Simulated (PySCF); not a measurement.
C5O7Th: results and run times by method

C5O7Th has 13 atoms, and is taken here as neutral and with spin multiplicity 1. A run at the CAM-B3LYP level (255 basis functions) needed 48 s in PySCF, on 4 threads of an Arm Neoverse V1, building on an earlier run. Every run below took under a minute.

Neighbour distances: Th–O 1.93 Å, Th–C 2.81 Å, C–O 1.13 Å. Single points with forces, computed with PySCF 2.14.0. Settings: Th Stuttgart RSC 1997 with ECP60, O def2-SVP, C def2-SVP (255 functions); density fitting; started from an earlier run. Each run used 4 threads of an Arm Neoverse V1.

Method     Energy (hartree)  HOMO–LUMO gap (eV)  Dipole (D)  Wall time
BP86       −1124.47639       0.66                0.00        30 s
M06-L      −1124.25990       0.71                0.01        50 s
TPSS       −1124.24319       0.71                0.00        50 s
CAM-B3LYP  −1123.96925       4.83                0.00        48 s

No ratio to BP86 is drawn for M06-L, TPSS or CAM-B3LYP, because of a start from an earlier run.

The CAM-B3LYP run was launched with:
    OMP_NUM_THREADS=4 python run.py

Times are wall-clock times, each measured once on a host shared with other jobs, which makes it rough. The results hold for the settings shown, and need not be converged.
